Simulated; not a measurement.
# The cost of calculations on C2H3BF2

C2H3BF2 (SMILES FC1BC1F) has 8 atoms, and is taken here as neutral and with spin multiplicity 1. A run at the CCSD(T)/def2-TZVPP level (197 basis functions) needed 53 s, on 2 threads of an Intel Xeon Platinum 8375C (Ice Lake). Every run below took under a minute.

Neighbour distances include: C–F 1.36 Å, C–C 1.47 Å, B–C 1.55 Å, C–H 1.10 Å. Single points, computed with an electronic-structure code. Hardware for each run: 2 threads of an Intel Xeon Platinum 8375C (Ice Lake).

| Method | Basis | Energy (hartree) | Correlation energy (hartree) | HOMO–LUMO gap (eV) | Dipole (D) | Wall time | Notes |
| --- | --- | --- | --- | --- | --- | --- | --- |
| BLYP-D4 | def2-TZVPP (197 functions) | −302.52718 | – | 3.23 | – | 1.6 s |  |
| revPBE-D4 | def2-TZVPP (197 functions) | −302.49833 | – | 3.22 | – | 1.6 s |  |
| B97M-V | def2-TZVPP (197 functions) | −302.51997 | – | 3.90 | – | 5.5 s |  |
| r²SCAN-D4 | def2-TZVPP (197 functions) | −302.43212 | – | 3.81 | 1.62 | 3.1 s | also forces |
| HF | aug-cc-pVDZ (142 functions) | −300.97555 | – | – | – | 0.60 s |  |
| HSE06-D4 | def2-TZVPP (197 functions) | −302.24841 | – | 4.82 | – | 2.4 s |  |
| PBE0-D4 | def2-TZVPP (197 functions) | −302.26296 | – | 5.62 | – | 2.1 s |  |
| ωB97X-V | def2-TZVPP (197 functions) | −302.48454 | – | 10.33 | – | 6.0 s |  |
| B2PLYP | def2-TZVPP (197 functions) | −302.37340 | – | – | – | 4.1 s | 5 frozen orbitals |
| MP2 | def2-QZVPP (375 functions) | −302.06386 | −0.98508 | – | – | 15 s | 5 frozen orbitals |
| RPA@PBE | def2-TZVPP (197 functions) | −302.43837 | −1.42895 | – | – | 4.1 s | 5 frozen orbitals |
| CCSD(T) | def2-TZVPP (197 functions) | −302.03254 | −0.96693 | – | – | 53 s | 5 frozen orbitals |

On like hardware and at like settings, B2PLYP/def2-TZVPP took about 2.5 times as long as BLYP-D4/def2-TZVPP, RPA@PBE/def2-TZVPP about 2.5 times and CCSD(T)/def2-TZVPP about 32 times. No ratio to BLYP-D4/def2-TZVPP is drawn for r²SCAN-D4/def2-TZVPP or MP2/def2-QZVPP, since the runs differ in settings.

The CCSD(T)/def2-TZVPP run was launched with `dft run in.yaml --threads 2 --pin off --events-out ev --progress --plain --max-ram 4352MiB`.

Each time is the wall time of a single run on a host shared with other jobs, which makes it rough. The program was a development build of December 2026, and later builds may differ in speed. Unless noted, its times include a search for a lower state from other starts. Results belong to these settings; their convergence is not shown here.
